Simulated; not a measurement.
# Mg2Cr3GaS8: results and run times by method

The system is a crystal of composition Mg2Cr3GaS8. A run at the r²SCAN level (14 atoms, 5×5×5 k mesh) needed 7.3 min, on 1 thread of an Arm Neoverse N1. Every run below took under ten minutes.

Cell: 14 atoms, space group R-3m, edges of 7.255 Å, angles of 59.9°, 19.25 Å³ per atom. Single points with forces, stress, populations and field gradients, run with an electronic-structure code. Settings: a 5×5×5 k mesh; spin-polarised. Each one ran with 1 thread of an Arm Neoverse N1.

| Method | Basis | Gap (eV) | Pressure (GPa) | Largest force (eV/Å) | Net moment (μB) | Wall time |
| --- | --- | --- | --- | --- | --- | --- |
| PBE | PAW, 420 eV | 0.49 | −0.2 | 0.054 | 9.00 | 3.0 min |
| r²SCAN | PAW, 500 eV | 1.14 | −0.9 | 0.260 | 9.00 | 7.3 min |

No cost ratio is given, since the runs differ in settings.

The r²SCAN run was launched with `dft run input.yaml --threads 1 --pin off --max-ram 3072MiB --backend cpu --events-out ev --progress --plain --runs-dir out`.

Times are wall-clock times, each measured once on a host shared with other jobs, which makes it rough. The times of the program are those of a development build of December 2026. With spin, its times can include a search for a lower state. Gaps are read on the k mesh, which can miss the band edges. Results belong to these settings; their convergence is not shown here.
